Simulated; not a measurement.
# How long does CCSD(T) take for C4H10BN?

C4H10BN (SMILES CC#[N+][BH-](C)C) has 16 atoms, and is taken here as neutral and with spin multiplicity 1. A run at the CCSD(T)/def2-TZVPP level (326 basis functions) finished in 26 min, on 4 threads of an Arm Neoverse V2.

Neighbour distances include: C–N 1.14 Å, C–C 1.44 Å, B–N 1.57 Å, B–C 1.62 Å. Single points, computed with an electronic-structure code. Each one ran with 4 threads of an Arm Neoverse V2.

| Method | Basis | Energy (hartree) | Correlation energy (hartree) | HOMO–LUMO gap (eV) | Dipole (D) | Wall time | Notes |
| --- | --- | --- | --- | --- | --- | --- | --- |
| LDA | def2-TZVPP (326 functions) | −235.89012 | – | 4.46 | – | 1.8 s |  |
| BLYP-D4 | def2-TZVPP (326 functions) | −238.03617 | – | 4.60 | – | 3.4 s |  |
| B97M-V | def2-TZVPP (326 functions) | −238.13795 | – | 5.13 | – | 13 s |  |
| r²SCAN-D4 | def2-TZVPP (326 functions) | −237.98311 | – | 5.04 | 6.99 | 6.5 s | also forces |
| CAM-B3LYP-D4 | def2-TZVPP (326 functions) | −238.00167 | – | 9.28 | – | 4.7 s |  |
| HSE06-D4 | def2-TZVPP (326 functions) | −237.82254 | – | 6.01 | – | 4.6 s |  |
| PBE0-D4 | def2-TZVPP (326 functions) | −237.83790 | – | 6.79 | – | 4.3 s |  |
| B2PLYP | def2-TZVPP (326 functions) | −237.91057 | – | – | – | 8.5 s | 6 frozen orbitals |
| MP2 | def2-QZVPP (642 functions) | −237.58115 | −1.06367 | – | – | 40 s | 6 frozen orbitals |
| RPA@PBE | def2-TZVPP (326 functions) | −238.11109 | −1.66575 | – | – | 10 s | 6 frozen orbitals |
| CCSD(T) | def2-TZVPP (326 functions) | −237.60302 | −1.09636 | – | – | 26 min | 6 frozen orbitals |

On like hardware and at like settings, B2PLYP/def2-TZVPP took about 4.7 times as long as LDA/def2-TZVPP, RPA@PBE/def2-TZVPP about 5.6 times and CCSD(T)/def2-TZVPP about 860 times. No ratio to LDA/def2-TZVPP is drawn for r²SCAN-D4/def2-TZVPP or MP2/def2-QZVPP, since the runs differ in settings.

The CCSD(T)/def2-TZVPP run was launched with `dft run in.yaml --threads 4 --pin off --events-out ev --progress --plain --max-ram 11315MiB`.

Each time is the wall time of a single run on a shared host, where other jobs can slow it. The times of the program are those of a development build of December 2026. Unless noted, its times include a search for a lower state from other starts. Results belong to these settings; their convergence is not shown here.
